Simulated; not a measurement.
# What PBE and CCSDT(Q) cost for AlGeNH

AlGeNH has 4 atoms, and is taken here as neutral and with spin multiplicity 2. A run at the CCSDT(Q)/cc-pVDZ level (64 basis functions) needed 98 s, on 1 thread of an Intel Xeon at 2.8 GHz.

Neighbour distances: Ge–N 1.88 Å, Al–N 1.81 Å, Al–H 1.61 Å. Single points, run with an electronic-structure code. Hardware for each run: 1 thread of an Intel Xeon at 2.8 GHz.

| Method | Basis | Energy (hartree) | Correlation energy (hartree) | Dipole (D) | Wall time | Notes |
| --- | --- | --- | --- | --- | --- | --- |
| PBE | cc-pVDZ (64 functions) | −2374.19939 | – | – | 6.5 s | unrestricted |
| revPBE | cc-pVDZ (64 functions) | −2374.48920 | – | – | 6.0 s | unrestricted |
| r²SCAN | cc-pVDZ (64 functions) | −2374.63715 | – | 1.68 | 15 s | unrestricted; also forces |
| HF | cc-pVDZ (64 functions) | −2372.24476 | – | – | 12 s | unrestricted |
| B3LYP | cc-pVDZ (64 functions) | −2374.77489 | – | – | 4.0 s | unrestricted |
| HSE06 | cc-pVDZ (64 functions) | −2374.25265 | – | – | 5.5 s | unrestricted |
| PBE0 | cc-pVDZ (64 functions) | −2374.26007 | – | 2.06 | 5.5 s | unrestricted; also forces |
| B2PLYP | cc-pVDZ (64 functions) | −2374.12798 | – | – | 9.5 s | 20 frozen orbitals; unrestricted |
| MP2 | STO-3G (33 functions) | −2345.14528 | −0.21378 | – | 2.0 s | 15 frozen orbitals; restricted open-shell |
| RPA@PBE | cc-pVDZ (64 functions) | −2372.70001 | −0.51466 | – | 8.0 s | 20 frozen orbitals; unrestricted |
| FIC-NEVPT4(SD)(3,4) | STO-3G (33 functions) | −2345.13261 | – | – | 4.0 s | restricted open-shell |
| CCSD(T) | cc-pVDZ (64 functions) | −2372.59133 | −0.36307 | – | 41 s | 15 frozen orbitals; restricted open-shell |
| CCSDT(Q) | cc-pVDZ (64 functions) | −2372.57615 | −0.34788 | – | 98 s | 20 frozen orbitals; restricted open-shell |

No ratio to PBE/cc-pVDZ is drawn for the higher levels, because of different settings or searches for a lower state. ⟨S²⟩ of the unrestricted determinant reaches 1.46, against 0.75 for a pure spin state.

The CCSDT(Q)/cc-pVDZ run was launched with `dft run in.yaml --threads 1 --pin off --events-out ev --progress --plain --max-ram 2393MiB`.

Times are wall-clock times, each measured once on a host shared with other jobs, which makes it rough. The program was a development build of December 2026, and later builds may differ in speed. Unless noted, its times include a search for a lower state from other starts. The results hold for the settings shown, and need not be converged.
